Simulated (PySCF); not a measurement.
# AcH4O2: results and run times by method

AcH4O2 has 7 atoms, and is taken here with a charge of +3 and with spin multiplicity 1. A run at the B3LYP level (135 basis functions) took 4.6 s in PySCF, on 4 threads of an Arm Neoverse V2, building on an earlier run.

Neighbour distances: Ac–O 2.44 Å, O–H 1.00 Å. Single points with forces, computed with PySCF 2.14.0. Settings: Ac Stuttgart RSC 1997 with ECP60, O def2-SVP, H def2-SVP (135 functions); density fitting; started from an earlier run. Each one ran with 4 threads of an Arm Neoverse V2.

| Method | Energy (hartree) | HOMO–LUMO gap (eV) | Wall time |
| --- | --- | --- | --- |
| M06-L | −527.34068 | 6.86 | 6.9 s |
| TPSS | −527.13238 | 6.20 | 6.6 s |
| B3LYP | −527.33525 | 7.82 | 4.6 s |
| TPSSh | −527.12293 | 7.22 | 6.2 s |

No ratio to M06-L is drawn for B3LYP or TPSSh, because of a start from an earlier run.

The B3LYP run was launched with `OMP_NUM_THREADS=4 python run.py`.

Each time is the wall time of a single run on a shared host, where other jobs can slow it. The results hold for the settings shown, and need not be converged.
